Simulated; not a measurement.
Cs8BSn6I24: results and run times by method

The system is a supercell of composition Cs8BSn6I24. A run at the HSE06 level (39 atoms, 1×1×1 shifted k mesh) took 91 s, on one NVIDIA GB300 GPU and 8 threads of an Arm Neoverse V2. Every run below took under five minutes.

Cell: 39 atoms, edges of 12.314 Å, angles of 90°, 47.88 Å³ per atom. Single points with forces, populations and analysis of states, run with an electronic-structure code. Settings: a 1×1×1 shifted k mesh; spin-polarised; symmetry off. Each run used one NVIDIA GB300 GPU and 8 threads of an Arm Neoverse V2.

Method  Basis        Gap (eV)  Largest force (eV/Å)  Net moment (μB)  Wall time
r²SCAN  PAW, 500 eV  0.10      0.092                 1.00             15 s
HSE06   PAW, 420 eV  –         0.125                 –                91 s

No ratio is drawn from the two times, since the runs differ in settings. At one k point in this cell, the results of HSE06 may be off.

The HSE06 run was launched with:
    dft run in.yaml --threads 8 --pin off --max-ram 118750MiB --runs-dir r --events-out ev --progress --plain --backend cuda --devices 0,

Each time is the wall time of a single run on a host shared with other jobs, which makes it rough. Other jobs may have used the GPU too. The program was a development build of December 2026, and later builds may differ in speed. With spin, its times can include a search for a lower state. Gaps lie between the cell's highest filled and lowest empty level on the k mesh. Results belong to these settings; their convergence is not shown here.
